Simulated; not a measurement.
# AlBNH6 at 6 levels of theory: results, times and hardware

AlBNH6 (SMILES [NH3+][BH][AlH2]) has 9 atoms, and is taken here with a charge of +1 and with spin multiplicity 1. A run at the CCSD(T)/def2-TZVPP level (188 basis functions) finished in 31 s, on 2 threads of an Arm Neoverse V1. Every run below took under a minute.

Neighbour distances include: Al–B 2.16 Å, B–N 1.56 Å, Al–H 1.58 Å, N–H 1.02 to 1.03 Å. Single points, run with an electronic-structure code. Settings: def2-TZVPP (188 functions). Hardware for each run: 2 threads of an Arm Neoverse V1.
- PBE-D4: 1.7 s; energy −325.12731 hartree
- r²SCAN-D4: 3.5 s; energy −325.30282 hartree
- B3LYP-D4: 3.7 s; energy −325.42714 hartree
- PBE0-D4: 3.3 s; energy −325.16723 hartree, HOMO–LUMO gap 5.07 eV
- ωB97M-V: 9.5 s; energy −325.31618 hartree
- CCSD(T) (7 frozen orbitals): 31 s; energy −324.76933 hartree, correlation energy −0.44196 hartree

With matching settings and hardware, r²SCAN-D4 took about 2.0 times as long as PBE-D4, ωB97M-V about 5.6 times and CCSD(T) about 18 times.

The CCSD(T) run was launched with `dft run in.yaml --threads 2 --pin off --events-out ev --progress --plain --max-ram 4352MiB`.

Times are wall-clock times, each measured once on a shared host, where other jobs can slow it. The times of the program are those of a development build of December 2026. Unless noted, its times include a search for a lower state from other starts. The results hold for the settings shown, and need not be converged.
